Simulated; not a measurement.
# SiSbH4O4Cl3 at 10 levels of theory: results, times and hardware

SiSbH4O4Cl3 has 13 atoms, and is taken here as neutral and with spin multiplicity 1. A run at the CCSD(T)/def2-SVP level (146 basis functions) finished in 62 s, on 8 threads of an Arm Neoverse V2.

Neighbour distances include: Sb–Cl 2.35 to 2.89 Å, Sb–O 2.09 Å, Si–O 1.63 to 1.69 Å, Cl–H 1.49 Å. The geometry comes from a search for a transition state. Single points, computed with an electronic-structure code. Settings: core potential. Hardware for each run: 8 threads of an Arm Neoverse V2.

| Method | Basis | Energy (hartree) | Dipole (D) | Wall time | Notes |
| --- | --- | --- | --- | --- | --- |
| LDA | def2-TZVPP | −2206.08370 | 3.01 | 3.1 s | also forces |
| PBE-D4 | def2-TZVPP | −2213.17476 | 3.01 | 4.6 s | also forces |
| B97M-V | def2-TZVPP | −2213.66122 | 3.11 | 16 s | also forces |
| r²SCAN-D4 | def2-TZVPP | −2214.03105 | 3.10 | 8.8 s | also forces |
| B3LYP-D4 | def2-TZVPP | −2214.35307 | 3.09 | 12 s | also forces |
| PBE0-D4 | def2-TZVPP | −2213.30782 | 3.09 | 11 s | also forces |
| ωB97M-V | def2-TZVPP | −2213.98114 | 3.11 | 24 s | also forces |
| B2PLYP | def2-TZVPP | −2213.27722 | – | 14 s |  |
| MP2 | def2-TZVPP | −2210.99353 | – | 12 s |  |
| CCSD(T) | def2-SVP (146 functions) | −2209.43991 | – | 62 s |  |

With matching settings and hardware, r²SCAN-D4/def2-TZVPP took about 1.9 times as long as PBE-D4/def2-TZVPP, and ωB97M-V/def2-TZVPP about 5.3 times. No ratio to PBE-D4/def2-TZVPP is drawn for B2PLYP/def2-TZVPP, MP2/def2-TZVPP or CCSD(T)/def2-SVP, since the runs differ in settings.

The CCSD(T)/def2-SVP run was launched with `dft run input.yaml --threads 8 --pin off --max-ram 18432MiB --backend cpu --events-out ev --progress --plain --runs-dir out`.

Each time is the wall time of a single run on a shared host, where other jobs can slow it. The times of the program are those of a development build of December 2026. Unless noted, its times include a search for a lower state from other starts. Results belong to these settings; their convergence is not shown here.
